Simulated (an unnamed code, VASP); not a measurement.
# The cost of calculations on PtP

The system is a crystal of composition PtP. A run at the PBE0 level (4 atoms, 5×5×3 k mesh) finished in 29 s in the unnamed code, on 2 threads of an Arm Neoverse V2.

Starting cell: 4 atoms, space group P6_3mc, edges of 3.743, 3.743 and 6.354 Å, angles of 90°, 90° and 120°, 19.27 Å³ per atom. Relaxations of cell and atoms, computed with VASP 6.6.1. Settings: no spin polarisation.
- PBE (plane waves to 500 eV with PAW (P, Pt); 12×12×8 mesh): relaxed volume 19.26 Å³/atom, no gap
- LAK (plane waves to 600 eV with PAW (P, Pt); 8×8×4 mesh): relaxed volume 19.40 Å³/atom, no gap
- r²SCAN (plane waves to 600 eV with PAW (P, Pt); 8×8×4 mesh): relaxed volume 18.75 Å³/atom, no gap

No ratio to PBE is drawn for LAK or r²SCAN, since the runs differ in hardware and settings. A busy host probably lengthened the run of LAK.

The cell is the same as at the start above. Single points with forces and stress, computed with the unnamed code. Settings: plane waves to 420 eV with PAW; a 5×5×3 k mesh; no spin polarisation. Hardware for each run: 2 threads of an Arm Neoverse V2.
- PBE: 1.0 s; no gap, pressure −0.2 GPa, largest force 0.018 eV/Å
- PBE0 (also fields on a grid): 29 s; no gap, pressure −4.6 GPa, largest force 0.049 eV/Å

The PBE0 run was launched with `dft run input.yaml --threads 2 --pin off --max-ram 5632MiB --backend cpu --events-out ev --progress --plain --runs-dir out`.

Times are wall-clock times, each measured once on a shared host, where other jobs can slow it. The times of the unnamed code are those of a development build of December 2026. Results belong to these settings; their convergence is not shown here.
